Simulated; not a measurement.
# Timings for Sn10H15: PBE, PBE0 and more

Sn10H15 has 25 atoms, and is taken here with a charge of +2 and with spin multiplicity 2. A run at the PBE0-D4/def2-TZVP level (590 basis functions) finished in 36 s, on one NVIDIA H100 GPU and 2 threads of an AMD EPYC 7R13 (Zen 3). Every run below took under a minute.

Neighbour distances: Sn–Sn 2.81 to 2.86 Å, Sn–H 1.73 to 1.74 Å. Single points, computed with an electronic-structure code. Settings: def2-TZVP (590 functions); unrestricted; no search from other starts; density fitting; core potential. Each one ran with one NVIDIA H100 GPU and 2 threads of an AMD EPYC 7R13 (Zen 3).

| Method | Energy (hartree) | Wall time | Notes |
| --- | --- | --- | --- |
| PBE-D4 | −2151.55318 | 15 s | started from an earlier run |
| CAM-B3LYP-D4 | −2151.38029 | 29 s | started from an earlier run |
| PBE0-D4 | −2151.65085 | 36 s |  |

No ratio to PBE-D4 is drawn for CAM-B3LYP-D4 or PBE0-D4, because of different settings or a start from an earlier run.

The PBE0-D4 run was launched with `dft run in.yaml --threads 2 --pin off --events-out ev --progress --plain --max-ram 22528MiB --backend cuda --devices 0, --max-vram 18GiB`.

Times are wall-clock times, each measured once on a host shared with other jobs, which makes it rough. Other jobs may have used the GPU too. The times of the program are those of a development build of December 2026. The results hold for the settings shown, and need not be converged.
